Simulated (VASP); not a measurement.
SrCu2Sb2: results and run times by method

The system is a crystal of composition SrCu2Sb2. A run at the r²SCAN level (5 atoms, 9×9×5 k mesh) took 30 min in VASP, with 1 MPI rank on an AMD EPYC (Zen 5).

Cell: 5 atoms, space group P-3m1, edges of 4.492, 4.492 and 7.462 Å, angles of 90°, 90° and 60°, 26.08 Å³ per atom. Single point with forces, stress and populations, computed with VASP 6.6.1. Settings: plane waves to 600 eV with PAW (Cu, Sb, Sr_sv); a 7×7×4 k mesh; noncollinear spin. PBE+SOC took 20 min with 1 MPI rank on an AMD EPYC (Zen 5). Result: pressure −1.7 GPa, largest force 1.692 eV/Å.

The forces show that the atoms are well away from equilibrium.

Another cell: 5 atoms, space group P-3m1, edges of 4.475, 4.475 and 7.674 Å, angles of 90°, 90° and 60°, 26.62 Å³ per atom. Single point with forces and stress, run with VASP 6.6.1. Settings: plane waves to 520 eV with PAW (Cu, Sb, Sr_sv); a 9×9×5 k mesh; no spin polarisation. r²SCAN took 30 min with 1 MPI rank on an AMD EPYC (Zen 5). Result: no gap, pressure −3.7 GPa, largest force 1.179 eV/Å.

The forces show that the atoms are well away from equilibrium. The time of r²SCAN includes a first step with PBE, which took 7.1 min.

Each step of the r²SCAN run was launched with:
    mpirun -np 1 vasp_std > vasp.out

Times are wall-clock times, each measured once on a shared host, where other jobs can slow it. The results hold for the settings shown, and need not be converged.
